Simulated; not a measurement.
# Timings for CdZn8Ga15O32: PBEsol and HSE06

The system is a supercell of composition CdZn8Ga15O32. A relaxation of the atoms at the HSE06 level (56 atoms, 1×1×1 shifted k mesh) finished in 92 s, on one NVIDIA GB300 GPU and 8 threads of an Arm Neoverse V2.

Starting cell: 56 atoms, edges of 8.340 Å, angles of 90°, 10.36 Å³ per atom. Relaxation of the atoms, computed with an electronic-structure code. Further output: populations and analysis of states. Settings: plane waves to 420 eV with PAW; a 1×1×1 shifted k mesh; spin-polarised; symmetry off. HSE06 took 92 s on one NVIDIA GB300 GPU and 8 threads of an Arm Neoverse V2. Result: gap 0.97 eV, net moment 1.00 μB.

At one k point in this cell, the results of HSE06 may be off.

Starting cell: 56 atoms, edges of 8.340 Å, angles of 90°, 10.36 Å³ per atom. Its atoms' positions may differ from those above. Relaxation of the atoms, run with an electronic-structure code. Further output: populations. Settings: plane waves to 420 eV with PAW; a 1×1×1 shifted k mesh; spin-polarised; symmetry off. PBEsol took 7.7 s on one NVIDIA GB300 GPU and 8 threads of an Arm Neoverse V2. Result: no gap, net moment 1.00 μB.

The HSE06 run was launched with `dft run in.yaml --threads 8 --pin off --max-ram 118750MiB --runs-dir r --events-out ev --progress --plain --backend cuda --devices 0,`.

Each time is the wall time of a single run on a shared host, where other jobs can slow it. Other jobs may have used the GPU too. The times of the program are those of a development build of December 2026. With spin, its times can include a search for a lower state. Gaps lie between the cell's highest filled and lowest empty level on the k mesh. The 1×1×1 mesh is coarse, and a denser one would cost more. The results hold for the settings shown, and need not be converged.
